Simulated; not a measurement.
# CH6N2SeSi: results and run times by method

CH6N2SeSi has 11 atoms, and is taken here with a charge of +1 and with spin multiplicity 2. A run at the PBE0-D3(BJ)/def2-TZVP level (214 basis functions) finished in 13 s, on 4 threads of an Intel Xeon Platinum 8581C (Emerald Rapids).

Neighbour distances include: C–Se 1.82 Å, Si–N 1.77 Å, C–N 1.34 to 1.35 Å, Si–H 1.48 to 1.49 Å. Single point, run with an electronic-structure code. Settings: def2-SVP (122 functions); unrestricted. BHLYP took 3.7 s on 4 threads of an Intel Xeon Platinum 8581C (Emerald Rapids). Result: energy −2841.40648 hartree.

Another geometry was used too. Neighbour distances include: C–Se 1.91 Å, Si–N 1.85 Å, C–N 1.41 Å, Si–H 1.55 to 1.57 Å. The geometry need not be a minimum. Single point with forces, run with an electronic-structure code. Settings: def2-TZVP (214 functions); unrestricted. PBE0-D3(BJ) took 13 s on 4 threads of an Intel Xeon Platinum 8581C (Emerald Rapids). Result: energy −2841.48021 hartree.

The PBE0-D3(BJ)/def2-TZVP run was launched with `dft run in.yaml --threads 4 --pin off --events-out ev --progress --plain --max-ram 10444MiB`.

Each time is the wall time of a single run on a host shared with other jobs, which makes it rough. The program was a development build of December 2026, and later builds may differ in speed. Unless noted, its times include a search for a lower state from other starts. Results belong to these settings; their convergence is not shown here.
